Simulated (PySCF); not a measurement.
# How long does PBE0 take for C5H5FO2?

C5H5FO2 (SMILES C#CC(CF)C(=O)O) has 13 atoms, and is taken here as neutral and with spin multiplicity 1. An NMR calculation at the PBE0/pcSseg-1 level (161 basis functions) finished in 17 s in PySCF, on 1 thread of an Arm Neoverse V2.

Neighbour distances include: C–F 1.37 Å, C–O 1.20 to 1.33 Å, C–C 1.20 to 1.53 Å, O–H 0.97 Å. NMR calculations with field gradients, run with PySCF 2.14.0 (with in-house routines). Settings: density fitting. Hardware for each run: 1 thread of an Arm Neoverse V2.

| Method | Basis | Mean C shielding (ppm) | Mean H shielding (ppm) | HOMO–LUMO gap (eV) | Wall time |
| --- | --- | --- | --- | --- | --- |
| LDA | cc-pVDZ (137 functions) | 107.2 | 27.00 | 5.14 | 17 s |
| PBE0 | pcSseg-1 (161 functions) | 94.2 | 27.27 | 7.80 | 17 s |

No cost ratio is given, since the runs differ in settings.

Each time is the wall time of a single run on a shared host, where other jobs can slow it. The results hold for the settings shown, and need not be converged.
